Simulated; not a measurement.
# Timings for C4H13BSi: r²SCAN, CCSD(T) and more

C4H13BSi (SMILES CCBCC[SiH3]) has 19 atoms, and is taken here as neutral and with spin multiplicity 1. A run at the CCSD(T)/def2-SVP level (153 basis functions) needed 28 s, on 4 threads of an Arm Neoverse V2. Every run below took under a minute.

Neighbour distances include: Si–C 1.90 Å, C–C 1.53 to 1.56 Å, B–C 1.57 Å, Si–H 1.49 Å. Single points, computed with an electronic-structure code. Each one ran with 4 threads of an Arm Neoverse V2.
- MP2 (def2-TZVPP, 379 functions; 10 frozen orbitals): 9.0 s; energy −473.66141 hartree, correlation energy −0.93541 hartree
- CCSD(T) (def2-SVP, 153 functions; 10 frozen orbitals): 28 s; energy −473.30891 hartree, correlation energy −0.88086 hartree

No cost ratio is given, since the runs differ in settings.

Another geometry was used too. Neighbour distances include: Si–C 1.90 Å, C–C 1.53 to 1.54 Å, B–C 1.58 Å, Si–H 1.46 to 1.47 Å. Single point, computed with an electronic-structure code. Settings: def2-SVP (153 functions); no search from other starts. r²SCAN-D4 took 1.9 s on 4 threads of an Arm Neoverse V2. Result: energy −474.19845 hartree.

The CCSD(T)/def2-SVP run was launched with `dft run input.yaml --threads 4 --pin off --max-ram 7830MiB --events-out events.jsonl --progress --plain --runs-dir runs`.

Each time is the wall time of a single run on a shared host, where other jobs can slow it. The program was a development build of December 2026, and later builds may differ in speed. Unless noted, its times include a search for a lower state from other starts. Results belong to these settings; their convergence is not shown here.
